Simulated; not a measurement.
# The cost of calculations on Sc3Ga13N16

The system is a periodic cell of composition Sc3Ga13N16. A run at the HSE06 level (96 atoms, 1×1×1 k mesh) finished in 44 s, on one NVIDIA GB300 GPU and 8 threads of an Arm Neoverse V2.

Cell: 96 atoms, space group P1, edges of 9.669, 11.270 and 10.461 Å, angles of 90°, 11.87 Å³ per atom. Single point with forces, populations and analysis of states, computed with an electronic-structure code. Settings: plane waves to 420 eV with PAW; a 1×1×1 k mesh; no spin polarisation. HSE06 took 44 s on one NVIDIA GB300 GPU and 8 threads of an Arm Neoverse V2. Result: gap 3.58 eV, largest force 0.426 eV/Å.

Starting cell: 96 atoms, space group P1, edges of 9.838, 11.360 and 10.093 Å, angles of 90°, 11.75 Å³ per atom. Relaxation of the atoms and part of the cell, computed with an electronic-structure code. Further output: populations. Settings: plane waves to 420 eV with PAW; a 1×1×1 shifted k mesh; no spin polarisation. PBEsol took 11 s on one NVIDIA GB300 GPU and 8 threads of an Arm Neoverse V2. Result: relaxed volume 11.87 Å³/atom, gap 3.79 eV.

Each time is the wall time of a single run on a host shared with other jobs, which makes it rough. Other jobs may have used the GPU too. The times of the program are those of a development build of December 2026. Gaps are read on the k mesh, which can miss the band edges. The results hold for the settings shown, and need not be converged.
